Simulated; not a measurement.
# C2H4BeGe: results and run times by method

C2H4BeGe has 8 atoms, and is taken here as neutral and with spin multiplicity 1. A run at the r²SCAN-D4/def2-SVP level (89 basis functions) took 3.3 s, on 2 threads of an Intel Xeon at 2.5 GHz (Skylake/Cascade Lake). Every run below took under ten seconds.

Neighbour distances include: Ge–C 1.95 Å, C–C 1.35 Å, Be–C 1.74 Å, Ge–H 1.73 Å. Single points, computed with an electronic-structure code. Hardware for each run: 2 threads of an Intel Xeon at 2.5 GHz (Skylake/Cascade Lake).
- r²SCAN-D4 (def2-SVP, 89 functions; no search from other starts): 3.3 s; energy −2169.87900 hartree, HOMO–LUMO gap 2.14 eV
- HF (STO-3G, 37 functions): 0.49 s; energy −2143.22476 hartree

No cost ratio is given, since the runs differ in settings.

The r²SCAN-D4/def2-SVP run was launched with `dft run input.yaml --threads 2 --pin off --max-ram 4350MiB --events-out events.jsonl --progress --plain --runs-dir runs`.

Times are wall-clock times, each measured once on a host shared with other jobs, which makes it rough. The times of the program are those of a development build of December 2026. Unless noted, its times include a search for a lower state from other starts. The results hold for the settings shown, and need not be converged.
